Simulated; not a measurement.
# How long does PBE0 take for CH3Cl2Si?

CH3Cl2Si (SMILES C[Si+](Cl)Cl) has 7 atoms, and is taken here with a charge of +1 and with spin multiplicity 3, which need not be its ground state. A run at the PBE0/def2-TZVPD level (199 basis functions) needed 54 s, on 2 threads of an Intel Xeon Platinum 8488C (Sapphire Rapids). Every run below took under a minute.

Neighbour distances: Si–Cl 1.98 Å, Si–C 1.82 Å, C–H 1.10 to 1.11 Å. Single point, computed with an electronic-structure code. Settings: def2-TZVPD (199 functions); unrestricted. PBE0 took 54 s on 2 threads of an Intel Xeon Platinum 8488C (Sapphire Rapids). Result: energy −1248.98961 hartree.

Another geometry was used too. Neighbour distances: Si–Cl 1.95 Å, Si–C 1.88 Å, C–H 1.09 Å. Single point, run with an electronic-structure code. Settings: def2-SVP (83 functions); unrestricted; no search from other starts. r²SCAN-D4 took 3.6 s on 2 threads of an Intel Xeon Platinum 8488C (Sapphire Rapids). Result: energy −1248.88737 hartree.

The PBE0/def2-TZVPD run was launched with `dft run input.yaml --threads 2 --pin off --max-ram 4350MiB --events-out events.jsonl --progress --plain --runs-dir runs`.

Times are wall-clock times, each measured once on a shared host, where other jobs can slow it. The program was a development build of December 2026, and later builds may differ in speed. Unless noted, its times include a search for a lower state from other starts. The results hold for the settings shown, and need not be converged.
